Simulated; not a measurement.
C2H4LiSi at 2 levels of theory: results, times and hardware

C2H4LiSi (SMILES [LiH][Si][CH][CH2]) has 8 atoms, and is taken here as neutral and with spin multiplicity 2. A run at the r²SCAN-D4/def2-SVP level (75 basis functions) needed 6.3 s, on 1 thread of an Arm Neoverse V1. Every run below took under ten seconds.

Neighbour distances include: Si–C 1.86 Å, Li–Si 2.59 Å, C–C 1.34 Å, C–H 1.08 to 1.09 Å. Single points, computed with an electronic-structure code. Settings: unrestricted. Each one ran with 1 thread of an Arm Neoverse V1.

Method     Basis                    Energy (hartree)  Wall time  Notes
r²SCAN-D4  def2-SVP (75 functions)  −375.22869        6.3 s      no search from other starts
HF         STO-3G (28 functions)    −369.95919        0.66 s

No cost ratio is given, since the runs differ in settings. ⟨S²⟩ of the unrestricted determinant reaches 1.07, against 0.75 for a pure spin state.

The r²SCAN-D4/def2-SVP run was launched with:
    dft run input.yaml --threads 1 --pin off --max-ram 2610MiB --events-out events.jsonl --progress --plain --runs-dir runs

Each time is the wall time of a single run on a shared host, where other jobs can slow it. The program was a development build of December 2026, and later builds may differ in speed. Unless noted, its times include a search for a lower state from other starts. Results belong to these settings; their convergence is not shown here.
